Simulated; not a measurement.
# Lu2OsAg at 2 levels of theory: results, times and hardware

The system is a crystal of composition Lu2OsAg. A relaxation of cell and atoms at the r²SCAN level (4 atoms, 12×12×12 k mesh) took 3.5 min, on 1 thread of an Arm Neoverse V2. Every run below took under five minutes.

Starting cell: 4 atoms, space group Fm-3m, edges of 4.862 Å, angles of 60°, 20.32 Å³ per atom. Relaxations of cell and atoms, run with an electronic-structure code. Settings: a 12×12×12 k mesh; no spin polarisation. Hardware for each run: 1 thread of an Arm Neoverse V2.
- PBE (plane waves to 420 eV with PAW): 80 s; relaxed volume 20.24 Å³/atom, no gap
- r²SCAN (plane waves to 500 eV with PAW): 3.5 min; relaxed volume 19.77 Å³/atom, no gap

No ratio is drawn from the two times, since the runs differ in settings.

The r²SCAN run was launched with `dft run input.yaml --threads 1 --pin off --max-ram 2560MiB --backend cpu --events-out ev --progress --plain --runs-dir out`.

Each time is the wall time of a single run on a host shared with other jobs, which makes it rough. The program was a development build of December 2026, and later builds may differ in speed. The results hold for the settings shown, and need not be converged.
